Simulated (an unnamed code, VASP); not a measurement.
# What r²SCAN cost for RbAgF3

The system is a crystal of composition RbAgF3. A relaxation of cell and atoms at the r²SCAN level (5 atoms, 8×8×8 k mesh) took 4.6 min in the unnamed code, on 1 thread of an Arm Neoverse V1.

Starting cell: 5 atoms, space group Pm-3m, edges of 4.428, 4.430 and 4.430 Å, angles of 90°, 17.38 Å³ per atom. Relaxation of cell and atoms, computed with the unnamed code. Settings: plane waves to 500 eV with PAW; an 8×8×8 k mesh; no spin polarisation. r²SCAN took 4.6 min on 1 thread of an Arm Neoverse V1. Result: relaxed volume 16.44 Å³/atom, no gap.

The cell is the same as at the start above. Single point with forces and stress, run with VASP 6.6.1. Settings: plane waves to 600 eV with PAW (Ag, F, Rb_sv); a 4×4×4 k mesh; no spin polarisation; PBE, with 1 MPI rank on an Intel Xeon Platinum 8375C (Ice Lake). Result: no gap, pressure −0.2 GPa.

The r²SCAN run was launched with `dft run input.yaml --threads 1 --pin off --max-ram 2560MiB --backend cpu --events-out ev --progress --plain --runs-dir out`.

Times are wall-clock times, each measured once on a shared host, where other jobs can slow it. The unnamed code was a development build of December 2026, and later builds may differ in speed. Results belong to these settings; their convergence is not shown here.
